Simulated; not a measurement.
What PBE and CCSD(T) cost for C3H8SSi

C3H8SSi (SMILES C[SiH2]C(C)=S) has 13 atoms, and is taken here as neutral and with spin multiplicity 1. A run at the CCSD(T)/def2-TZVPP level (289 basis functions) took 3.0 min, on 4 threads of an Arm Neoverse V2. Every run below took under five minutes.

Neighbour distances include: C–S 1.62 Å, Si–C 1.86 to 1.90 Å, C–C 1.49 Å, Si–H 1.49 Å. Single points, computed with an electronic-structure code. Hardware for each run: 4 threads of an Arm Neoverse V2.

Method     Basis                       Energy (hartree)  Correlation energy (hartree)  HOMO–LUMO gap (eV)  Dipole (D)  Wall time  Notes
PBE-D4     def2-TZVPP (289 functions)  −806.39278        –                             1.82                1.52        2.7 s      also forces
r²SCAN-D4  def2-TZVPP (289 functions)  −806.74696        –                             2.11                1.67        4.8 s      also forces
B3LYP-D4   def2-TZVPP (289 functions)  −806.93861        –                             3.51                1.60        5.5 s      also forces
PBE0-D4    def2-TZVPP (289 functions)  −806.47127        –                             3.92                –           3.2 s
ωB97X-V    def2-TZVPP (289 functions)  −806.73210        –                             8.45                –           8.5 s
B2PLYP     def2-TZVPP (289 functions)  −806.51088        –                             –                   –           7.0 s      13 frozen orbitals
MP2        def2-QZVPP (551 functions)  −805.67201        −0.86627                      –                   –           28 s       13 frozen orbitals
CCSD(T)    def2-TZVPP (289 functions)  −805.68963        −0.90962                      –                   –           3.0 min    13 frozen orbitals

At the same numerical settings on the same kind of machine, r²SCAN-D4/def2-TZVPP took about 1.8 times as long as PBE-D4/def2-TZVPP, and B3LYP-D4/def2-TZVPP about 2.0 times. No ratio to PBE-D4/def2-TZVPP is drawn for the other higher levels, since the runs differ in settings.

The CCSD(T)/def2-TZVPP run was launched with:
    dft run in.yaml --threads 4 --pin off --events-out ev --progress --plain --max-ram 10444MiB

Each time is the wall time of a single run on a host shared with other jobs, which makes it rough. The program was a development build of December 2026, and later builds may differ in speed. Unless noted, its times include a search for a lower state from other starts. The results hold for the settings shown, and need not be converged.
